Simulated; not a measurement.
# Be2ZnO3 at 2 levels of theory: results, times and hardware

The system is a crystal of composition Be2ZnO3. A run at the r²SCAN level (12 atoms, 6×6×6 k mesh) needed 35 s, on 1 thread of an Intel Xeon Platinum 8488C (Sapphire Rapids).

Cell: 12 atoms, space group Cmc2_1, edges of 5.029, 5.029 and 4.634 Å, angles of 90°, 90° and 59.8°, 8.44 Å³ per atom. Single points, run with an electronic-structure code. Settings: a 6×6×6 k mesh; no spin polarisation. Each run used 1 thread of an Intel Xeon Platinum 8488C (Sapphire Rapids).

| Method | Basis | Gap (eV) | Pressure (GPa) | Largest force (eV/Å) | Wall time | Notes |
| --- | --- | --- | --- | --- | --- | --- |
| PBE | PAW, 420 eV | 3.75 | – | – | 28 s | started from an earlier run; also analysis of states |
| r²SCAN | PAW, 500 eV | 4.34 | −5.7 | 0.144 | 35 s | also forces and stress |

No ratio is drawn from the two times, since the runs differ in settings.

The r²SCAN run was launched with `dft run input.yaml --threads 1 --pin off --max-ram 2560MiB --backend cpu --events-out ev --progress --plain --runs-dir out`.

Each time is the wall time of a single run on a host shared with other jobs, which makes it rough. The times of the program are those of a development build of December 2026. Gaps are read on the k mesh, which can miss the band edges. Results belong to these settings; their convergence is not shown here.
